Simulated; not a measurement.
# C5H7F3O at 3 levels of theory: results, times and hardware

C5H7F3O (SMILES O=CCCCC(F)(F)F) has 16 atoms, and is taken here as neutral and with spin multiplicity 1. A run at the CCSD(T)/def2-SVP level (161 basis functions) finished in 80 s, on 4 threads of an Arm Neoverse V1. Every run below took under five minutes.

Neighbour distances: C–F 1.34 to 1.35 Å, C–O 1.21 Å, C–C 1.51 to 1.53 Å, C–H 1.10 to 1.12 Å. Single points, run with an electronic-structure code. Each one ran with 4 threads of an Arm Neoverse V1.

| Method | Basis | Energy (hartree) | Correlation energy (hartree) | Wall time | Notes |
| --- | --- | --- | --- | --- | --- |
| MP2 | def2-TZVPP (377 functions) | −568.64747 | −1.80005 | 13 s | 9 frozen orbitals |
| CCSD(T) | def2-SVP (161 functions) | −567.67706 | −1.50731 | 80 s | 9 frozen orbitals |

No ratio is drawn from the two times, since the runs differ in settings.

Another geometry was used too. Neighbour distances: C–F 1.34 Å, C–O 1.20 Å, C–C 1.50 to 1.53 Å, C–H 1.09 to 1.11 Å. Single point, computed with an electronic-structure code. Settings: def2-SVP (161 functions); no search from other starts. r²SCAN-D4 took 2.3 s on 4 threads of an Arm Neoverse V1. Result: energy −568.80434 hartree.

The CCSD(T)/def2-SVP run was launched with `dft run input.yaml --threads 4 --pin off --max-ram 7830MiB --events-out events.jsonl --progress --plain --runs-dir runs`.

Each time is the wall time of a single run on a shared host, where other jobs can slow it. The program was a development build of December 2026, and later builds may differ in speed. Unless noted, its times include a search for a lower state from other starts. Results belong to these settings; their convergence is not shown here.
